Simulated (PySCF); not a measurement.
# How long does PBE0 take for C4H6NO?

C4H6NO (SMILES CCO[CH-]C#N) has 12 atoms, and is taken here with a charge of −1 and with spin multiplicity 1. A run at the PBE0/def2-SVP level (114 basis functions) needed 6.5 s in PySCF, on 1 thread of an Arm Neoverse N1. Every run below took under a minute.

Neighbour distances: C–O 1.40 to 1.44 Å, C–N 1.18 Å, C–C 1.36 to 1.53 Å, C–H 1.09 to 1.11 Å. NMR calculation with field gradients, run with PySCF 2.14.0 (with in-house routines). Settings: pcSseg-1 (132 functions); density fitting. WP04 took 20 s on 1 thread of an Arm Neoverse N1. Result: mean C shielding 90.3 ppm, mean H shielding 29.62 ppm, HOMO–LUMO gap 4.31 eV.

The geometry is the same as above. Single point, computed with PySCF 2.14.0 (with in-house routines). Settings: def2-SVP (114 functions); density fitting. PBE0 took 6.5 s on 1 thread of an Arm Neoverse N1. Result: energy −285.40955 hartree, HOMO–LUMO gap 4.95 eV.

The highest filled level lies above zero in at least one run, where the extra charge is then held only by the finite basis.

Times are wall-clock times, each measured once on a host shared with other jobs, which makes it rough. Results belong to these settings; their convergence is not shown here.
